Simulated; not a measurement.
Timings for C2H4B: HF and r²SCAN

C2H4B (SMILES [BH3-][C+]=[CH+]) has 7 atoms, and is taken here with a charge of +1 and with spin multiplicity 1. A run at the r²SCAN-D4/def2-SVP level (62 basis functions) needed 1.2 s, on 1 thread of an Arm Neoverse V2.

Neighbour distances: C–C 1.21 Å, B–C 1.47 Å, C–H 1.06 Å, B–H 1.18 to 1.29 Å. Single points, computed with an electronic-structure code. Each one ran with 1 thread of an Arm Neoverse V2.

Method     Basis                    Energy (hartree)  Wall time  Notes
r²SCAN-D4  def2-SVP (62 functions)  −102.85263        1.2 s      no search from other starts
HF         STO-3G (19 functions)    −101.02494        0.08 s

No ratio is drawn from the two times, since the runs differ in settings.

The r²SCAN-D4/def2-SVP run was launched with:
    dft run input.yaml --threads 1 --pin off --max-ram 2610MiB --events-out events.jsonl --progress --plain --runs-dir runs

Each time is the wall time of a single run on a shared host, where other jobs can slow it. The program was a development build of December 2026, and later builds may differ in speed. Unless noted, its times include a search for a lower state from other starts. Results belong to these settings; their convergence is not shown here.
